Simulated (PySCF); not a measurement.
# What ωB97X and CAM-B3LYP cost for C5H9O2

C5H9O2 (SMILES C=C(CC)C([O-])O) has 16 atoms, and is taken here with a charge of −1 and with spin multiplicity 1. A run at the CAM-B3LYP-D3(BJ)/aug-cc-pVDZ level (242 basis functions) needed 14 s in PySCF, on 1 thread of an Arm Neoverse V1. Every run below took under a minute.

Neighbour distances: C–O 1.31 to 1.47 Å, C–C 1.34 to 1.54 Å, O–H 0.97 Å, C–H 1.09 to 1.14 Å. Single points, computed with PySCF 2.14.0 (with in-house routines). Settings: density fitting. Hardware for each run: 1 thread of an Arm Neoverse V1.

| Method | Basis | Energy (hartree) | HOMO–LUMO gap (eV) | Wall time |
| --- | --- | --- | --- | --- |
| CAM-B3LYP-D3(BJ) | aug-cc-pVDZ (242 functions) | −346.28490 | 5.04 | 14 s |
| ωB97X-D3(BJ) | ma-def2-SVP (171 functions) | −346.28754 | 7.68 | 9.0 s |

No cost ratio is given, since the runs differ in settings.

Times are wall-clock times, each measured once on a shared host, where other jobs can slow it. The results hold for the settings shown, and need not be converged.
